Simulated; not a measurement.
# The cost of calculations on ZnSiP2

The system is a crystal of composition ZnSiP2. A relaxation of cell and atoms at the r²SCAN+rVV10 level (4 atoms, 8×8×8 k mesh) needed 33 s, on 2 threads of an Arm Neoverse V2. Every run below took under five minutes.

Starting cell: 4 atoms, space group R-3m, edges of 6.197 Å, angles of 32.4°, 15.20 Å³ per atom. Relaxation of cell and atoms, run with an electronic-structure code. Further output: fields on a grid. Settings: plane waves to 500 eV with PAW; an 8×8×8 k mesh; no spin polarisation. r²SCAN+rVV10 took 33 s on 2 threads of an Arm Neoverse V2. Result: relaxed volume 15.42 Å³/atom, no gap.

Starting cell: 4 atoms, space group R-3m, edges of 7.299 Å, angles of 28°, 18.88 Å³ per atom. Relaxation of cell and atoms, computed with an electronic-structure code. Settings: plane waves to 420 eV with PAW; an 8×8×8 k mesh; no spin polarisation. PBEsol took 2.1 min on 2 threads of an AMD EPYC (Zen 3). Result: relaxed volume 19.69 Å³/atom, no gap.

The r²SCAN+rVV10 run was launched with `dft run input.yaml --threads 2 --pin off --max-ram 2211MiB --backend cpu --events-out ev --progress --plain --runs-dir out`.

Each time is the wall time of a single run on a shared host, where other jobs can slow it. The times of the program are those of a development build of December 2026. The results hold for the settings shown, and need not be converged.
